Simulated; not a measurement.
# What LDA and r²SCAN cost for LuSi3

The system is a crystal of composition LuSi3. A run at the r²SCAN level (4 atoms, 8×8×8 k mesh) finished in 5.7 s, on 2 threads of an Arm Neoverse V1. Every run below took under ten seconds.

Cell: 4 atoms, space group Pm-3m, edges of 4.063 Å, angles of 90°, 16.76 Å³ per atom. Single points with forces, stress and populations, computed with an electronic-structure code. Settings: an 8×8×8 k mesh; no spin polarisation. Hardware for each run: 2 threads of an Arm Neoverse V1.
- LDA (plane waves to 420 eV with PAW): 2.8 s; no gap, pressure −5.6 GPa
- PBEsol (plane waves to 420 eV with PAW): 2.6 s; no gap, pressure −3.5 GPa
- r²SCAN (plane waves to 500 eV with PAW; also fields on a grid): 5.7 s; no gap, pressure −1.4 GPa

No ratio to LDA is drawn for r²SCAN, since the runs differ in settings.

The r²SCAN run was launched with `dft run input.yaml --threads 2 --pin off --max-ram 2662MiB --backend cpu --events-out ev --progress --plain --runs-dir out`.

Each time is the wall time of a single run on a host shared with other jobs, which makes it rough. The program was a development build of December 2026, and later builds may differ in speed. The results hold for the settings shown, and need not be converged.
